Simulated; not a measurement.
# C5H6F2Ge: results and run times by method

C5H6F2Ge (SMILES C=C1[CH2][Ge]([F])([F])[C]1=C) has 14 atoms, and is taken here as neutral and with spin multiplicity 1. A run at the r²SCAN-D4/def2-SVP level (160 basis functions) needed 4.2 s, on 4 threads of an Arm Neoverse N1. Every run below took under ten seconds.

Neighbour distances: Ge–F 1.78 Å, Ge–C 2.02 to 2.05 Å, C–C 1.32 to 1.51 Å, C–H 1.08 to 1.09 Å. Single points, computed with an electronic-structure code. Hardware for each run: 4 threads of an Arm Neoverse N1.
- r²SCAN-D4 (def2-SVP, 160 functions; no search from other starts): 4.2 s; energy −2470.07125 hartree
- HF (STO-3G, 59 functions): 0.50 s; energy −2438.28071 hartree

No ratio is drawn from the two times, since the runs differ in settings.

The r²SCAN-D4/def2-SVP run was launched with `dft run input.yaml --threads 4 --pin off --max-ram 7830MiB --events-out events.jsonl --progress --plain --runs-dir runs`.

Times are wall-clock times, each measured once on a host shared with other jobs, which makes it rough. The program was a development build of December 2026, and later builds may differ in speed. Unless noted, its times include a search for a lower state from other starts. The results hold for the settings shown, and need not be converged.
